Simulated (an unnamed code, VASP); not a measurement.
# HfSb at 3 levels of theory: results, times and hardware

The system is a crystal of composition HfSb. A run at the HSE06 level (2 atoms, 6×6×6 k mesh) finished in 29 min in VASP, with 1 MPI rank on an AMD EPYC (Zen 5).

Cell: 2 atoms, space group Fm-3m, edges of 4.112 Å, angles of 60°, 24.58 Å³ per atom. Single points, computed with VASP 6.6.1. Settings: no spin polarisation.
- PBE (plane waves to 500 eV with PAW (Hf_pv, Sb); 12×12×12 mesh): 30 s with 1 MPI rank on an Intel Xeon Platinum 8375C (Ice Lake); no gap, pressure −0.2 GPa
- HSE06 (plane waves to 400 eV with PAW (Hf_pv, Sb); 6×6×6 mesh): 29 min with 1 MPI rank on an AMD EPYC (Zen 5); no gap, pressure −3.3 GPa

No ratio is drawn from the two times, since the runs differ in hardware and settings. The time of HSE06 includes a first step with PBE, which took 7.2 s.

Starting cell: 2 atoms, space group Fm-3m, edges of 3.776 Å, angles of 60°, 19.03 Å³ per atom. Relaxation of cell and atoms, run with the unnamed code. Settings: plane waves to 500 eV with PAW; a 6×6×6 k mesh; no spin polarisation; r²SCAN. Result: relaxed volume 24.38 Å³/atom, no gap.

Each step of the HSE06 run was launched with `mpirun -np 1 vasp_std > vasp.out`.

Times are wall-clock times, each measured once on a host shared with other jobs, which makes it rough. The unnamed code was a development build of December 2026. Results belong to these settings; their convergence is not shown here.
